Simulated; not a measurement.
# BaZrO3 at 2 levels of theory: results, times and hardware

The system is a crystal of composition BaZrO3. A relaxation of cell and atoms at the r²SCAN+rVV10 level (10 atoms, 6×6×6 k mesh) finished in 81 s, on 4 threads of an Arm Neoverse V1. Every run below took under five minutes.

Starting cell: 10 atoms, space group R-3c, edges of 5.903 Å, angles of 60.1°, 14.58 Å³ per atom. Relaxation of cell and atoms, run with an electronic-structure code. Settings: plane waves to 500 eV with PAW; a 6×6×6 k mesh; no spin polarisation. r²SCAN+rVV10 took 81 s on 4 threads of an Arm Neoverse V1. Result: relaxed volume 14.74 Å³/atom, gap 3.77 eV.

Starting cell: 10 atoms, space group R-3c, edges of 5.975 Å, angles of 60°, 15.07 Å³ per atom. Relaxation of cell and atoms, run with an electronic-structure code. Settings: plane waves to 420 eV with PAW; a 6×6×6 k mesh; no spin polarisation. PBE took 1.8 min on 1 thread of an Intel Xeon at 2.5 GHz (Skylake/Cascade Lake). Result: relaxed volume 15.09 Å³/atom, gap 3.25 eV.

The r²SCAN+rVV10 run was launched with `dft run input.yaml --threads 4 --pin off --max-ram 4608MiB --backend cpu --events-out ev --progress --plain --runs-dir out`.

Times are wall-clock times, each measured once on a shared host, where other jobs can slow it. The program was a development build of December 2026, and later builds may differ in speed. Gaps are read on the k mesh, which can miss the band edges. The results hold for the settings shown, and need not be converged.
